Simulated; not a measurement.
# Timings for C5H8ClFS: r²SCAN and PBE0

C5H8ClFS (SMILES CC(=S)C(CF)CCl) has 16 atoms, and is taken here as neutral and with spin multiplicity 3, which need not be its ground state. A run at the PBE0/def2-SVPD level (241 basis functions) took 17 s, on 4 threads of an Arm Neoverse V1. Every run below took under a minute.

Neighbour distances include: C–Cl 1.81 Å, C–S 1.65 Å, C–F 1.39 Å, C–C 1.50 to 1.54 Å. Single point, computed with an electronic-structure code. Settings: def2-SVPD (241 functions); unrestricted. PBE0 took 17 s on 4 threads of an Arm Neoverse V1. Result: energy −1152.41287 hartree.

Another geometry was used too. Neighbour distances include: C–Cl 1.78 Å, C–S 1.62 Å, C–F 1.37 Å, C–C 1.48 to 1.54 Å. Single point, run with an electronic-structure code. Settings: def2-SVP (160 functions); unrestricted; no search from other starts. r²SCAN-D4 took 6.3 s on 4 threads of an Arm Neoverse V1. Result: energy −1152.78372 hartree.

The PBE0/def2-SVPD run was launched with `dft run input.yaml --threads 4 --pin off --max-ram 7830MiB --events-out events.jsonl --progress --plain --runs-dir runs`.

Each time is the wall time of a single run on a host shared with other jobs, which makes it rough. The program was a development build of December 2026, and later builds may differ in speed. Unless noted, its times include a search for a lower state from other starts. The results hold for the settings shown, and need not be converged.
